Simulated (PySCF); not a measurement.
# What PBE and B3LYP cost for C10H12Br2O2

C10H12Br2O2 (SMILES COc1cc(CBr)c(OC)cc1CBr) has 26 atoms, and is taken here as neutral and with spin multiplicity 1. An NMR calculation at the B3LYP/pcSseg-1 level (346 basis functions) took 3.0 min in PySCF, on 1 thread of an Intel Xeon at 2.3 GHz. Every run below took under five minutes.

Neighbour distances: C–Br 1.97 Å, C–O 1.36 to 1.41 Å, C–C 1.39 to 1.49 Å, C–H 1.08 to 1.09 Å. NMR calculations, run with PySCF 2.14.0 (with in-house routines). Settings: pcSseg-1 (346 functions); density fitting. Each one ran with 1 thread of an Intel Xeon at 2.3 GHz.

| Method | Mean C shielding (ppm) | Mean H shielding (ppm) | HOMO–LUMO gap (eV) | Wall time |
| --- | --- | --- | --- | --- |
| PBE | 81.9 | 26.89 | 2.96 | 3.7 min |
| B3LYP | 79.2 | 27.10 | 4.43 | 3.0 min |
| PBE0 | 85.4 | 26.96 | 4.79 | 3.0 min |

With matching settings and hardware, PBE0 took about 0.82 times as long as PBE. A ratio under one can come from fewer iterations or a quieter host.

Times are wall-clock times, each measured once on a host shared with other jobs, which makes it rough. Results belong to these settings; their convergence is not shown here.
